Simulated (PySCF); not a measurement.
What TPSS and TPSSh cost for TmH2O2

TmH2O2 has 5 atoms, and is taken here as neutral and with spin multiplicity 1. A run at the TPSSh level (69 basis functions) needed 3.1 s in PySCF, on 2 threads of an Arm Neoverse V1, building on an earlier run. Every run below took under ten seconds.

Neighbour distances: Tm–O 2.12 Å, O–H 0.96 Å. Single points with forces, computed with PySCF 2.14.0. Settings: Tm lcecp-0-SVP with ECP59, O def2-SVP, H def2-SVP (69 functions); density fitting; 13 f electrons in the core, outside the multiplicity; started from an earlier run. Each one ran with 2 threads of an Arm Neoverse V1.

Method  Energy (hartree)  HOMO–LUMO gap (eV)  Dipole (D)  Wall time
TPSS    −184.10544        3.28                2.40        3.3 s
TPSSh   −184.08092        4.12                2.46        3.1 s

No cost ratio is given, because of a start from an earlier run.

The TPSSh run was launched with:
    OMP_NUM_THREADS=2 python run.py

Times are wall-clock times, each measured once on a shared host, where other jobs can slow it. The results hold for the settings shown, and need not be converged.
